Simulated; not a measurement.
# Al2BNF: results and run times by method

Al2BNF (SMILES [F][Al]1[B]=[N][Al]1) has 5 atoms, and is taken here as neutral and with spin multiplicity 2. A run at the r²SCAN-D4/def2-SVP level (78 basis functions) needed 9.3 s, on 1 thread of an Arm Neoverse N1. Every run below took under ten seconds.

Neighbour distances include: Al–Al 2.68 Å, Al–F 1.67 Å, Al–N 1.80 Å, Al–B 2.07 Å. Single points, run with an electronic-structure code. Settings: unrestricted. Hardware for each run: 1 thread of an Arm Neoverse N1.

| Method | Basis | Energy (hartree) | Wall time | Notes |
| --- | --- | --- | --- | --- |
| r²SCAN-D4 | def2-SVP (78 functions) | −663.90173 | 9.3 s | no search from other starts |
| HF | STO-3G (33 functions) | −654.11312 | 1.6 s |  |

No cost ratio is given, since the runs differ in settings. ⟨S²⟩ of the unrestricted determinant reaches 1.23, against 0.75 for a pure spin state.

The r²SCAN-D4/def2-SVP run was launched with `dft run input.yaml --threads 1 --pin off --max-ram 2610MiB --events-out events.jsonl --progress --plain --runs-dir runs`.

Times are wall-clock times, each measured once on a host shared with other jobs, which makes it rough. The program was a development build of December 2026, and later builds may differ in speed. Unless noted, its times include a search for a lower state from other starts. Results belong to these settings; their convergence is not shown here.
